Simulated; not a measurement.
# What PBE and HSE06 cost for Si48C47As

The system is a supercell of composition Si48C47As with a charge of +1 per cell. A run at the HSE06 level (96 atoms, 1×1×1 shifted k mesh) took 17 s, on one NVIDIA H100 GPU and 4 threads of an AMD EPYC 7R13 (Zen 3), building on an earlier run.

Cell: 96 atoms, edges of 10.718, 10.718 and 10.129 Å, angles of 90°, 90° and 120°, 10.50 Å³ per atom. Single points with forces, computed with an electronic-structure code. Settings: no spin polarisation. Each one ran with one NVIDIA H100 GPU and 4 threads of an AMD EPYC 7R13 (Zen 3).

| Method | Basis | k mesh | Gap (eV) | Largest force (eV/Å) | Wall time | Notes |
| --- | --- | --- | --- | --- | --- | --- |
| PBE | PAW (an earlier set), 420 eV | 2×2×2 shifted | 2.48 | 0.032 | 6.9 s | started from an earlier run; also populations and analysis of states |
| r²SCAN | PAW (an earlier set), 500 eV | 1×1×1 shifted | 3.17 | 0.223 | 3.0 s |  |
| HSE06 | PAW (an earlier set), 420 eV | 1×1×1 shifted | 3.73 | 0.125 | 17 s | started from an earlier run; also populations and analysis of states |

No ratio to PBE is drawn for r²SCAN or HSE06, since the runs differ in settings.

Times are wall-clock times, each measured once on a host shared with other jobs, which makes it rough. Other jobs may have used the GPU too. The times of the program are those of a development build of December 2026. Gaps lie between the cell's highest filled and lowest empty level on the k mesh. Results belong to these settings; their convergence is not shown here.
